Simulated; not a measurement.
# The cost of calculations on Ba2Cu2ZnSe2O2

The system is a crystal of composition Ba2Cu2ZnSe2O2. A relaxation of cell and atoms at the r²SCAN level (9 atoms, 12×12×12 k mesh) took 2.4 min, on 4 threads of an AMD EPYC 9R45 (Zen 5). Every run below took under five minutes.

Starting cell: 9 atoms, space group I4/mmm, edges of 10.131 Å, angles of 156.2°, 156.2° and 34°, 18.86 Å³ per atom. Relaxations of cell and atoms, computed with an electronic-structure code. Settings: a 12×12×12 k mesh; no spin polarisation. Each one ran with 4 threads of an AMD EPYC 9R45 (Zen 5).

| Method | Basis | Relaxed volume (Å³/atom) | Gap (eV) | Wall time |
| --- | --- | --- | --- | --- |
| LDA | PAW, 420 eV | 17.19 | 0.39 | 2.0 min |
| PBE-D3(BJ) | PAW, 420 eV | 18.05 | 0.41 | 2.1 min |
| r²SCAN | PAW, 500 eV | 18.46 | 0.67 | 2.4 min |

No ratio to PBE-D3(BJ) is drawn for r²SCAN, since the runs differ in settings.

The r²SCAN run was launched with `dft run input.yaml --threads 4 --pin off --max-ram 10240MiB --backend cpu --events-out ev --progress --plain --runs-dir out`.

Times are wall-clock times, each measured once on a shared host, where other jobs can slow it. The program was a development build of December 2026, and later builds may differ in speed. Gaps are read on the k mesh, which can miss the band edges. Results belong to these settings; their convergence is not shown here.
